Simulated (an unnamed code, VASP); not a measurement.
# TiCu2N2: results and run times by method

The system is a crystal of composition TiCu2N2. A relaxation of cell and atoms at the r²SCAN+rVV10 level (5 atoms, 10×10×10 k mesh) needed 2.5 min in the unnamed code, on 2 threads of an Arm Neoverse V1.

Starting cell: 5 atoms, space group I4/mmm, edges of 5.512 Å, angles of 147.3°, 147.3° and 46.9°, 9.72 Å³ per atom. Relaxation of cell and atoms, run with the unnamed code. Further output: fields on a grid. Settings: plane waves to 500 eV with PAW; a 10×10×10 k mesh; no spin polarisation. r²SCAN+rVV10 took 2.5 min on 2 threads of an Arm Neoverse V1. Result: relaxed volume 9.79 Å³/atom, no gap.

The cell is the same as at the start above. Single point with forces and stress, run with VASP 6.6.1. Settings: plane waves to 600 eV with PAW (Cu, N, Ti_sv); an 8×8×8 k mesh; no spin polarisation; PBEsol. Result: no gap, pressure 0.3 GPa, largest force 0.021 eV/Å.

The r²SCAN+rVV10 run was launched with `dft run input.yaml --threads 2 --pin off --max-ram 2211MiB --backend cpu --events-out ev --progress --plain --runs-dir out`.

Times are wall-clock times, each measured once on a shared host, where other jobs can slow it. The times of the unnamed code are those of a development build of December 2026. The results hold for the settings shown, and need not be converged.
